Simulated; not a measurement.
# The cost of calculations on CH6Ge2Si

CH6Ge2Si has 10 atoms, and is taken here as neutral and with spin multiplicity 1. A run at the r²SCAN-D4/def2-SVP level (126 basis functions) needed 3.3 s, on 2 threads of an Arm Neoverse V1. Every run below took under ten seconds.

Neighbour distances include: Ge–Ge 2.68 Å, Ge–Si 2.37 Å, Ge–C 2.11 Å, Si–C 1.86 Å. Single points, computed with an electronic-structure code. Each run used 2 threads of an Arm Neoverse V1.

| Method | Basis | Energy (hartree) | Wall time | Notes |
| --- | --- | --- | --- | --- |
| r²SCAN-D4 | def2-SVP (126 functions) | −4484.45646 | 3.3 s | no search from other starts |
| HF | STO-3G (56 functions) | −4429.90846 | 0.42 s |  |

No cost ratio is given, since the runs differ in settings.

The r²SCAN-D4/def2-SVP run was launched with `dft run input.yaml --threads 2 --pin off --max-ram 4350MiB --events-out events.jsonl --progress --plain --runs-dir runs`.

Each time is the wall time of a single run on a host shared with other jobs, which makes it rough. The program was a development build of December 2026, and later builds may differ in speed. Unless noted, its times include a search for a lower state from other starts. The results hold for the settings shown, and need not be converged.
